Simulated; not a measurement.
# C2HNaP2: results and run times by method

C2HNaP2 has 6 atoms, and is taken here as neutral and with spin multiplicity 1. A run at the r²SCAN-D4/def2-SVP level (84 basis functions) finished in 4.8 s, on 1 thread of an Intel Xeon at 2.5 GHz (Skylake/Cascade Lake). Every run below took under ten seconds.

Neighbour distances include: P–P 2.03 Å, Na–P 2.89 Å, C–P 1.79 to 1.88 Å, Na–C 2.25 to 2.55 Å. Single points, computed with an electronic-structure code. Each run used 1 thread of an Intel Xeon at 2.5 GHz (Skylake/Cascade Lake).
- r²SCAN-D4 (def2-SVP, 84 functions; no search from other starts): 4.8 s; energy −921.26380 hartree
- HF (STO-3G, 38 functions): 0.86 s; energy −908.89190 hartree

No ratio is drawn from the two times, since the runs differ in settings.

The r²SCAN-D4/def2-SVP run was launched with `dft run input.yaml --threads 1 --pin off --max-ram 2610MiB --events-out events.jsonl --progress --plain --runs-dir runs`.

Each time is the wall time of a single run on a shared host, where other jobs can slow it. The times of the program are those of a development build of December 2026. Unless noted, its times include a search for a lower state from other starts. The results hold for the settings shown, and need not be converged.
